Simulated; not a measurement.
C3H8Cl3NTi: results and run times by method

C3H8Cl3NTi has 16 atoms, and is taken here with a charge of −1 and with spin multiplicity 2. A run at the PBE0-D4/def2-SVP level (181 basis functions) needed 25 s, on 4 threads of an Arm Neoverse V2. Every run below took under a minute.

Neighbour distances include: Ti–Cl 2.19 to 2.20 Å, Ti–N 1.81 Å, Ti–C 2.73 Å, C–N 1.45 Å. Single points, computed with an electronic-structure code. Settings: def2-SVP (181 functions); unrestricted; no search from other starts. Each run used 4 threads of an Arm Neoverse V2.

Method     Energy (hartree)  Wall time  Notes
PBE-D4     −2402.56816       9.5 s      started from an earlier run
r²SCAN-D4  −2403.37413       20 s       started from an earlier run
PBE0-D4    −2402.73480       25 s

No ratio to PBE-D4 is drawn for r²SCAN-D4 or PBE0-D4, because of different settings or a start from an earlier run. The highest filled level lies above zero in at least one run, where the extra charge is then held only by the finite basis.

The PBE0-D4 run was launched with:
    dft run in.yaml --threads 4 --pin off --events-out ev --progress --plain --max-ram 4787MiB

Times are wall-clock times, each measured once on a host shared with other jobs, which makes it rough. The program was a development build of December 2026, and later builds may differ in speed. The results hold for the settings shown, and need not be converged.
